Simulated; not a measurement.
# The cost of calculations on ZnSiNHF

ZnSiNHF (SMILES N=[Si][Zn][F]) has 5 atoms, and is taken here as neutral and with spin multiplicity 2. A run at the r²SCAN-D4/def2-SVP level (82 basis functions) took 7.2 s, on 1 thread of an Arm Neoverse V1.

Neighbour distances: Zn–Si 2.38 Å, Zn–F 1.82 Å, Si–N 1.61 Å, N–H 1.00 Å. Single points, computed with an electronic-structure code. Settings: unrestricted. Hardware for each run: 1 thread of an Arm Neoverse V1.

| Method | Basis | Energy (hartree) | Wall time | Notes |
| --- | --- | --- | --- | --- |
| r²SCAN-D4 | def2-SVP (82 functions) | −2223.46039 | 7.2 s | no search from other starts |
| HF | STO-3G (38 functions) | −2195.36166 | 16 s |  |

No ratio is drawn from the two times, since the runs differ in settings. ⟨S²⟩ of the unrestricted determinant reaches 2.19, against 0.75 for a pure spin state.

The r²SCAN-D4/def2-SVP run was launched with `dft run input.yaml --threads 1 --pin off --max-ram 2610MiB --events-out events.jsonl --progress --plain --runs-dir runs`.

Each time is the wall time of a single run on a host shared with other jobs, which makes it rough. The times of the program are those of a development build of December 2026. Unless noted, its times include a search for a lower state from other starts. Results belong to these settings; their convergence is not shown here.
